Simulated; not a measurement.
The cost of calculations on Si215Se

The system is a supercell of composition Si215Se with a charge of +2 per cell. A run at the HSE06 level (216 atoms, 1×1×1 k mesh) finished in 6.9 min, on one NVIDIA H100 GPU and 4 threads of an AMD EPYC 7R13 (Zen 3). Every run below took under ten minutes.

Cell: 216 atoms, edges of 16.298 Å, angles of 90°, 20.04 Å³ per atom. Single points with forces, populations and analysis of states, computed with an electronic-structure code. Settings: no spin polarisation. Each one ran with one NVIDIA H100 GPU and 4 threads of an AMD EPYC 7R13 (Zen 3).

Method  Basis        k mesh         Gap (eV)  Largest force (eV/Å)  Wall time  Notes
PBE     PAW, 420 eV  1×1×1 shifted  0.53      0.047                 23 s       symmetry off
PBEsol  PAW, 420 eV  1×1×1          0.13      0.051                 16 s
r²SCAN  PAW, 500 eV  1×1×1 shifted  0.70      0.036                 38 s       symmetry off
HSE06   PAW, 420 eV  1×1×1          0.79      0.062                 6.9 min

No ratio to PBE is drawn for r²SCAN or HSE06, since the runs differ in settings. The gap is 0.66 eV wider with HSE06 than with PBEsol.

The HSE06 run was launched with:
    dft run in.yaml --threads 4 --pin off --max-ram 42750MiB --runs-dir r --events-out ev --progress --plain --backend cuda --devices 0, --max-vram 37GiB

Times are wall-clock times, each measured once on a host shared with other jobs, which makes it rough. Other jobs may have used the GPU too. The program was a development build of December 2026, and later builds may differ in speed. Gaps lie between the cell's highest filled and lowest empty level on the k mesh. Results belong to these settings; their convergence is not shown here.
